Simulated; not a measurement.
# How long does MP2 take for C6H18Hf2O?

C6H18Hf2O has 27 atoms, and is taken here as neutral and with spin multiplicity 1. A run at the MP2/def2-SVP level (252 basis functions) needed 5.5 s, on 4 threads of an Intel Xeon Platinum 8488C (Sapphire Rapids), building on an earlier run.

Neighbour distances: Hf–Hf 3.92 Å, Hf–O 1.96 Å, Hf–C 2.23 Å, C–H 1.11 to 1.12 Å. Single points, run with an electronic-structure code. Settings: no search from other starts; core potential; started from an earlier run. Hardware for each run: 4 threads of an Intel Xeon Platinum 8488C (Sapphire Rapids).

| Method | Basis | Energy (hartree) | Correlation energy (hartree) | HOMO–LUMO gap (eV) | Dipole (D) | Wall time | Notes |
| --- | --- | --- | --- | --- | --- | --- | --- |
| PBE-D4 | def2-TZVP (405 functions) | −410.62420 | – | 4.39 | 0.02 | 6.5 s | also forces |
| r²SCAN-D4 | def2-TZVP (405 functions) | −410.86312 | – | 4.97 | – | 8.5 s |  |
| B3LYP-D4 | def2-TZVP (405 functions) | −411.09138 | – | 6.19 | – | 9.0 s |  |
| PBE0-D4 | def2-TZVP (405 functions) | −410.60003 | – | 6.66 | – | 10 s |  |
| PBE-QIDH | def2-TZVP (405 functions) | −410.34098 | – | – | – | 18 s | 7 frozen orbitals |
| MP2 | def2-SVP (252 functions) | −408.91030 | −1.52793 | – | – | 5.5 s | 7 frozen orbitals |

No ratio to PBE-D4/def2-TZVP is drawn for the higher levels, since the runs differ in settings.

The MP2/def2-SVP run was launched with `dft run in.yaml --threads 4 --pin off --events-out ev --progress --plain --max-ram 6963MiB`.

Each time is the wall time of a single run on a host shared with other jobs, which makes it rough. The program was a development build of December 2026, and later builds may differ in speed. The results hold for the settings shown, and need not be converged.
